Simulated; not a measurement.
# The cost of calculations on C2H8OSi3

C2H8OSi3 (SMILES C#C[SiH]([SiH3])[SiH2]O) has 14 atoms, and is taken here as neutral and with spin multiplicity 1. A run at the CCSD(T)/def2-SVP level (136 basis functions) took 10 s, on 2 threads of an Intel Xeon 6975P-C (Granite Rapids). Every run below took under a minute.

Neighbour distances include: Si–Si 2.34 to 2.35 Å, Si–O 1.67 Å, Si–C 1.84 Å, C–C 1.22 Å. Single points, computed with an electronic-structure code. Each one ran with 2 threads of an Intel Xeon 6975P-C (Granite Rapids).
- MP2 (def2-TZVPP, 331 functions; 18 frozen orbitals): 12 s; energy −1023.05014 hartree, correlation energy −0.91336 hartree
- CCSD(T) (def2-SVP, 136 functions; 18 frozen orbitals): 10 s; energy −1022.46854 hartree, correlation energy −0.83023 hartree

No ratio is drawn from the two times, since the runs differ in settings.

Another geometry was used too. Neighbour distances include: Si–Si 2.32 Å, Si–O 1.63 Å, Si–C 1.86 Å, C–C 1.20 Å. Single point, computed with an electronic-structure code. Settings: def2-SVP (136 functions); no search from other starts. r²SCAN-D4 took 1.8 s on 2 threads of an Intel Xeon 6975P-C (Granite Rapids). Result: energy −1024.12917 hartree, HOMO–LUMO gap 5.40 eV.

The CCSD(T)/def2-SVP run was launched with `dft run input.yaml --threads 2 --pin off --max-ram 5220MiB --events-out events.jsonl --progress --plain --runs-dir runs`.

Times are wall-clock times, each measured once on a host shared with other jobs, which makes it rough. The times of the program are those of a development build of December 2026. Unless noted, its times include a search for a lower state from other starts. The results hold for the settings shown, and need not be converged.
